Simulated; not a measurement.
# Timings for C6H7FO: r²SCAN, CCSD(T) and more

C6H7FO (SMILES C=CC(F)=CC=CO) has 15 atoms, and is taken here as neutral and with spin multiplicity 1. A run at the CCSD(T)/def2-SVP level (147 basis functions) needed 86 s, on 2 threads of an Arm Neoverse V1. Every run below took under five minutes.

Neighbour distances include: C–F 1.34 Å, C–O 1.34 Å, C–C 1.34 to 1.44 Å, O–H 0.96 Å. Single points, run with an electronic-structure code. Each run used 2 threads of an Arm Neoverse V1.

| Method | Basis | Energy (hartree) | Correlation energy (hartree) | Wall time | Notes |
| --- | --- | --- | --- | --- | --- |
| MP2 | def2-TZVPP (346 functions) | −407.12489 | −1.43951 | 21 s | 8 frozen orbitals |
| CCSD(T) | def2-SVP (147 functions) | −406.46517 | −1.25354 | 86 s | 8 frozen orbitals |

No ratio is drawn from the two times, since the runs differ in settings.

Another geometry was used too. Neighbour distances include: C–F 1.36 Å, C–O 1.36 Å, C–C 1.33 to 1.44 Å, O–H 0.96 Å. Single point, computed with an electronic-structure code. Settings: def2-SVP (147 functions); no search from other starts. r²SCAN-D4 took 3.3 s on 2 threads of an Arm Neoverse V1. Result: energy −407.33434 hartree, HOMO–LUMO gap 3.08 eV.

The CCSD(T)/def2-SVP run was launched with `dft run input.yaml --threads 2 --pin off --max-ram 5220MiB --events-out events.jsonl --progress --plain --runs-dir runs`.

Each time is the wall time of a single run on a host shared with other jobs, which makes it rough. The program was a development build of December 2026, and later builds may differ in speed. Unless noted, its times include a search for a lower state from other starts. Results belong to these settings; their convergence is not shown here.
